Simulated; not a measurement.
# What PBEsol and HSE06 cost for LiB32P32

The system is a supercell of composition LiB32P32 with a charge of +1 per cell. A run at the HSE06 level (65 atoms, 1×1×1 shifted k mesh) needed 8.6 s, on one NVIDIA GB200 GPU and 8 threads of an Arm Neoverse V2. Every run below took under ten seconds.

Cell: 65 atoms, edges of 9.040 Å, angles of 90°, 11.37 Å³ per atom. Single point with forces, populations and analysis of states, run with an electronic-structure code. Settings: plane waves to 420 eV with PAW; a 1×1×1 shifted k mesh; no spin polarisation; symmetry off. HSE06 took 8.6 s on one NVIDIA GB200 GPU and 8 threads of an Arm Neoverse V2. Result: largest force 0.042 eV/Å.

At one k point in this cell, the results of HSE06 may be off.

Starting cell: 65 atoms, edges of 9.040 Å, angles of 90°, 11.37 Å³ per atom. Its atoms' positions may differ from those above. Relaxation of the atoms, run with an electronic-structure code. Further output: populations. Settings: plane waves to 420 eV with PAW; a 1×1×1 shifted k mesh; no spin polarisation; symmetry off. PBEsol took 2.9 s on one NVIDIA GB200 GPU and 8 threads of an Arm Neoverse V2. Result: gap 1.99 eV.

The HSE06 run was launched with `dft run in.yaml --threads 8 --pin off --max-ram 118750MiB --runs-dir r --events-out ev --progress --plain --backend cuda --devices 0, --max-vram 170GiB`.

Times are wall-clock times, each measured once on a shared host, where other jobs can slow it. Other jobs may have used the GPU too. The program was a development build of December 2026, and later builds may differ in speed. Gaps lie between the cell's highest filled and lowest empty level on the k mesh. Results belong to these settings; their convergence is not shown here.
